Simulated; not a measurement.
# The cost of calculations on Ba7Hf8ZrO24

The system is a supercell of composition Ba7Hf8ZrO24 with a charge of +2 per cell. A run at the HSE06 level (40 atoms, 1×1×1 k mesh) needed 18 s, on one NVIDIA H100 GPU and 2 threads of an AMD EPYC 7R13 (Zen 3). Every run below took under a minute.

Cell: 40 atoms, edges of 8.315 Å, angles of 90°, 14.37 Å³ per atom. Single points with forces, populations and analysis of states, computed with an electronic-structure code. Settings: no spin polarisation.
- PBE (plane waves to 420 eV with PAW; 1×1×1 shifted mesh; symmetry off): 35 s on 2 threads of an AMD EPYC 7R13 (Zen 3); gap 3.59 eV, largest force 0.289 eV/Å
- r²SCAN (plane waves to 500 eV with PAW; 1×1×1 shifted mesh; symmetry off): 56 s on 2 threads of an AMD EPYC 7R13 (Zen 3); gap 4.01 eV, largest force 0.247 eV/Å
- HSE06 (plane waves to 420 eV with PAW; 1×1×1 mesh): 18 s on one NVIDIA H100 GPU and 2 threads of an AMD EPYC 7R13 (Zen 3); gap 4.96 eV, largest force 1.169 eV/Å

No ratio to PBE is drawn for r²SCAN or HSE06, since the runs differ in hardware or settings.

The HSE06 run was launched with `dft run in.yaml --threads 2 --pin off --max-ram 19000MiB --runs-dir r --events-out ev --progress --plain --backend cuda --devices 0, --max-vram 18GiB`.

Each time is the wall time of a single run on a shared host, where other jobs can slow it. Other jobs may have used the GPU too. The times of the program are those of a development build of December 2026. Gaps lie between the cell's highest filled and lowest empty level on the k mesh. The 1×1×1 mesh is coarse, and a denser one would cost more. The results hold for the settings shown, and need not be converged.
